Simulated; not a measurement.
Ge4H4Se6 at 5 levels of theory: results, times and hardware

Ge4H4Se6 has 14 atoms, and is taken here as neutral and with spin multiplicity 1. A run at the PBE0-D4/def2-SVP level (340 basis functions) finished in 42 s, on 4 threads of an Arm Neoverse V2, building on an earlier run.

Neighbour distances: Ge–Se 2.38 Å, Ge–H 1.55 Å. Single points, computed with an electronic-structure code. Settings: no search from other starts. Each one ran with 4 threads of an Arm Neoverse V2.

Method     Basis                     Energy (hartree)  HOMO–LUMO gap (eV)  Wall time  Notes
PBE-D4     def2-SVP (340 functions)  −22713.95178      3.03                18 s       started from an earlier run; also forces
r²SCAN-D4  def2-SVP (340 functions)  −22717.30126      3.41                34 s       started from an earlier run
HF         6-31G (278 functions)     −22699.60159      10.34               26 s
B3LYP-D4   6-31G (278 functions)     −22716.90282      4.27                30 s
PBE0-D4    def2-SVP (340 functions)  −22714.62344      4.93                42 s       started from an earlier run

At the same numerical settings on the same kind of machine, B3LYP-D4/6-31G took about 1.1 times as long as HF/6-31G. No ratio to HF/6-31G is drawn for PBE0-D4/def2-SVP, since the runs differ in settings.

The PBE0-D4/def2-SVP run was launched with:
    dft run in.yaml --threads 4 --pin off --events-out ev --progress --plain --max-ram 6963MiB

Each time is the wall time of a single run on a shared host, where other jobs can slow it. The times of the program are those of a development build of December 2026. Results belong to these settings; their convergence is not shown here.
